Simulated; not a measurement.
# How long does PBE0 take for C25H22S5?

C25H22S5 (SMILES Cc1csc(-c2sc(-c3sc(-c4sc(-c5sccc5C)cc4C)cc3C)cc2C)c1) has 52 atoms, and is taken here as neutral and with spin multiplicity 3, which need not be its ground state. A run at the PBE0-D4/def2-TZVP level (1092 basis functions) finished in 48 s, on one NVIDIA H100 GPU and 2 threads of an AMD EPYC 7R13 (Zen 3). Every run below took under a minute.

Neighbour distances: C–S 1.72 to 1.75 Å, C–C 1.37 to 1.50 Å, C–H 1.09 to 1.10 Å. Single points, computed with an electronic-structure code. Settings: def2-TZVP (1092 functions); unrestricted; no search from other starts; density fitting. Hardware for each run: one NVIDIA H100 GPU and 2 threads of an AMD EPYC 7R13 (Zen 3).

| Method | Energy (hartree) | Wall time | Notes |
| --- | --- | --- | --- |
| PBE-D4 | −2955.23151 | 21 s | started from an earlier run |
| PBE0-D4 | −2955.45252 | 48 s |  |

No ratio is drawn from the two times, since the runs differ in settings.

The PBE0-D4 run was launched with `dft run in.yaml --threads 2 --pin off --events-out ev --progress --plain --max-ram 32768MiB --backend cuda --devices 0, --max-vram 18GiB`.

Times are wall-clock times, each measured once on a shared host, where other jobs can slow it. Other jobs may have used the GPU too. The times of the program are those of a development build of December 2026. Results belong to these settings; their convergence is not shown here.
